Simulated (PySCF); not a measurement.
C5H7F2N at 2 levels of theory: results, times and hardware

C5H7F2N (SMILES C=CC(=NC)C(F)F) has 15 atoms, and is taken here as neutral and with spin multiplicity 1. A TDDFT calculation at the PBE0/def2-SVPD level (222 basis functions) took 36 s in PySCF, on 1 thread of an Arm Neoverse V1.

Neighbour distances: C–F 1.36 Å, C–N 1.27 to 1.43 Å, C–C 1.33 to 1.52 Å, C–H 1.08 to 1.10 Å. TDDFT calculations with polarisability, run with PySCF 2.14.0 (with in-house routines). Settings: def2-SVPD (222 functions); density fitting. Each one ran with 1 thread of an Arm Neoverse V1.

Method  Lowest singlet excitation (eV)  HOMO–LUMO gap (eV)  Wall time  Notes
PBE0    4.00                            5.69                36 s       6 singlets and 2 triplets
ωB97X   4.36                            10.32               40 s       3 singlets and 5 triplets

No cost ratio is given, since the runs differ in settings.

Each time is the wall time of a single run on a host shared with other jobs, which makes it rough. Results belong to these settings; their convergence is not shown here.
